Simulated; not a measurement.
How long does CCSD(T) take for BSi2NH7Cl?

BSi2NH7Cl has 12 atoms, and is taken here as neutral and with spin multiplicity 1. A run at the CCSD(T)/def2-SVP level (117 basis functions) finished in 17 s, on 2 threads of an AMD EPYC 7R43 (Zen 3).

Neighbour distances include: Si–Cl 2.19 Å, B–Cl 2.15 Å, Si–N 1.71 to 1.81 Å, B–Si 2.03 Å. Single points, computed with an electronic-structure code. Each one ran with 2 threads of an AMD EPYC 7R43 (Zen 3).

Method   Basis                       Energy (hartree)  Correlation energy (hartree)  Wall time  Notes
MP2      def2-TZVPP (286 functions)  −1121.46725       −0.76453                      17 s       17 frozen orbitals
CCSD(T)  def2-SVP (117 functions)    −1120.92025       −0.67988                      17 s       17 frozen orbitals

No ratio is drawn from the two times, since the runs differ in settings.

The CCSD(T)/def2-SVP run was launched with:
    dft run input.yaml --threads 2 --pin off --max-ram 5220MiB --events-out events.jsonl --progress --plain --runs-dir runs

Times are wall-clock times, each measured once on a host shared with other jobs, which makes it rough. The times of the program are those of a development build of December 2026. Unless noted, its times include a search for a lower state from other starts. The results hold for the settings shown, and need not be converged.
